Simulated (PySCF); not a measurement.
# C3N3Pb: results and run times by method

C3N3Pb has 7 atoms, and is taken here with a charge of +1 and with spin multiplicity 1. A run at the B3LYP level (110 basis functions) needed 4.5 s in PySCF, on 2 threads of an Arm Neoverse V2, building on an earlier run. Every run below took under ten seconds.

Neighbour distances: Pb–C 2.13 Å, C–N 1.17 Å. Single points with forces, run with PySCF 2.14.0. Settings: Pb def2-SVP with ECP60, C def2-SVP, N def2-SVP (110 functions); density fitting; started from an earlier run. Each one ran with 2 threads of an Arm Neoverse V2.

| Method | Energy (hartree) | HOMO–LUMO gap (eV) | Wall time |
| --- | --- | --- | --- |
| PBE | −470.45176 | 3.18 | 4.8 s |
| HF | −468.09217 | 11.44 | 2.2 s |
| B3LYP | −470.79128 | 4.90 | 4.5 s |
| ωB97X | −470.67767 | 9.76 | 6.5 s |

No ratio to PBE is drawn for B3LYP or ωB97X, because of a start from an earlier run.

The B3LYP run was launched with `OMP_NUM_THREADS=2 python run.py`.

Times are wall-clock times, each measured once on a host shared with other jobs, which makes it rough. Results belong to these settings; their convergence is not shown here.
